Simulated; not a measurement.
# The cost of calculations on C2H4BN

C2H4BN has 8 atoms, and is taken here as neutral and with spin multiplicity 1. A run at the CCSD(T)/def2-TZVPP level (180 basis functions) needed 36 s, on 2 threads of an Intel Xeon Platinum 8175M (Skylake). Every run below took under a minute.

Neighbour distances: C–N 1.27 to 1.46 Å, B–C 1.46 Å, N–H 1.02 Å, C–H 1.09 Å. Single points, run with an electronic-structure code. Settings: def2-TZVPP (180 functions). Each one ran with 2 threads of an Intel Xeon Platinum 8175M (Skylake).
- PBE-D4: 2.5 s; energy −157.87402 hartree
- r²SCAN-D4: 3.5 s; energy −157.97980 hartree
- B3LYP-D4: 2.4 s; energy −158.09731 hartree
- PBE0-D4: 2.4 s; energy −157.88187 hartree, HOMO–LUMO gap 2.65 eV
- ωB97M-V: 7.5 s; energy −158.01032 hartree
- CCSD(T) (4 frozen orbitals): 36 s; energy −157.73084 hartree, correlation energy −0.66951 hartree

With matching settings and hardware, r²SCAN-D4 took about 1.4 times as long as PBE-D4, ωB97M-V about 3.1 times and CCSD(T) about 15 times.

The CCSD(T) run was launched with `dft run in.yaml --threads 2 --pin off --events-out ev --progress --plain --max-ram 4352MiB`.

Each time is the wall time of a single run on a shared host, where other jobs can slow it. The program was a development build of December 2026, and later builds may differ in speed. Unless noted, its times include a search for a lower state from other starts. The results hold for the settings shown, and need not be converged.
